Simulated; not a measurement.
# The cost of calculations on C3H5Ge

C3H5Ge (SMILES CC#[C][GeH2-]) has 9 atoms, and is taken here with a charge of −1 and with spin multiplicity 1. A run at the r²SCAN-D4/def2-SVPD level (138 basis functions) took 3.9 s, on 2 threads of an Intel Xeon at 2.5 GHz (Skylake/Cascade Lake). Every run below took under ten seconds.

Neighbour distances: Ge–C 2.00 Å, C–C 1.21 to 1.46 Å, Ge–H 1.72 Å, C–H 1.10 Å. Single points, computed with an electronic-structure code. Each run used 2 threads of an Intel Xeon at 2.5 GHz (Skylake/Cascade Lake).

| Method | Basis | Energy (hartree) | Wall time | Notes |
| --- | --- | --- | --- | --- |
| r²SCAN-D4 | def2-SVPD (138 functions) | −2193.85460 | 3.9 s | no search from other starts |
| HF | STO-3G (38 functions) | −2166.62537 | 0.60 s |  |

No cost ratio is given, since the runs differ in settings.

The r²SCAN-D4/def2-SVPD run was launched with `dft run input.yaml --threads 2 --pin off --max-ram 4350MiB --events-out events.jsonl --progress --plain --runs-dir runs`.

Each time is the wall time of a single run on a shared host, where other jobs can slow it. The times of the program are those of a development build of December 2026. Unless noted, its times include a search for a lower state from other starts. The results hold for the settings shown, and need not be converged.
